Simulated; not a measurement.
Timings for C4H3BrN2O: r²SCAN, CCSD(T) and more

C4H3BrN2O (SMILES O=Cc1cc(Br)[nH]n1) has 11 atoms, and is taken here as neutral and with spin multiplicity 1. A run at the CCSD(T)/def2-SVP level (145 basis functions) finished in 87 s, on 2 threads of an Arm Neoverse V2. Every run below took under five minutes.

Neighbour distances include: C–Br 1.87 Å, C–O 1.21 Å, N–N 1.33 Å, C–N 1.34 to 1.37 Å. Single points, computed with an electronic-structure code. Each run used 2 threads of an Arm Neoverse V2.

Method   Basis                       Energy (hartree)  Correlation energy (hartree)  Wall time  Notes
MP2      def2-TZVPP (307 functions)  −2911.00920       −1.53002                      19 s       16 frozen orbitals
CCSD(T)  def2-SVP (145 functions)    −2910.09707       −1.32202                      87 s       16 frozen orbitals

No ratio is drawn from the two times, since the runs differ in settings.

Another geometry was used too. Neighbour distances include: C–Br 1.87 Å, C–O 1.20 Å, N–N 1.32 Å, C–N 1.33 to 1.36 Å. Single point, run with an electronic-structure code. Settings: def2-SVP (145 functions); no search from other starts. r²SCAN-D4 took 4.2 s on 2 threads of an Arm Neoverse V2. Result: energy −2912.33126 hartree, HOMO–LUMO gap 3.80 eV.

The CCSD(T)/def2-SVP run was launched with:
    dft run input.yaml --threads 2 --pin off --max-ram 5220MiB --events-out events.jsonl --progress --plain --runs-dir runs

Each time is the wall time of a single run on a host shared with other jobs, which makes it rough. The program was a development build of December 2026, and later builds may differ in speed. Unless noted, its times include a search for a lower state from other starts. Results belong to these settings; their convergence is not shown here.
